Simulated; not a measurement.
# The cost of calculations on C7H6F2

C7H6F2 (SMILES Cc1ccc(F)cc1F) has 15 atoms, and is taken here as neutral and with spin multiplicity 3, which need not be its ground state. A run at the PBE0/def2-SVPD level (234 basis functions) finished in 18 s, on 4 threads of an Arm Neoverse V1. Every run below took under a minute.

Neighbour distances: C–F 1.34 Å, C–C 1.39 to 1.51 Å, C–H 1.09 to 1.10 Å. Single point, run with an electronic-structure code. Settings: def2-SVPD (234 functions); unrestricted. PBE0 took 18 s on 4 threads of an Arm Neoverse V1. Result: energy −469.05862 hartree.

Another geometry was used too. Neighbour distances: C–F 1.35 Å, C–C 1.38 to 1.50 Å, C–H 1.08 to 1.09 Å. Single point, run with an electronic-structure code. Settings: def2-SVP (156 functions); unrestricted; no search from other starts. r²SCAN-D4 took 6.0 s on 4 threads of an Arm Neoverse V1. Result: energy −469.29585 hartree.

The PBE0/def2-SVPD run was launched with `dft run input.yaml --threads 4 --pin off --max-ram 7830MiB --events-out events.jsonl --progress --plain --runs-dir runs`.

Times are wall-clock times, each measured once on a host shared with other jobs, which makes it rough. The program was a development build of December 2026, and later builds may differ in speed. Unless noted, its times include a search for a lower state from other starts. The results hold for the settings shown, and need not be converged.
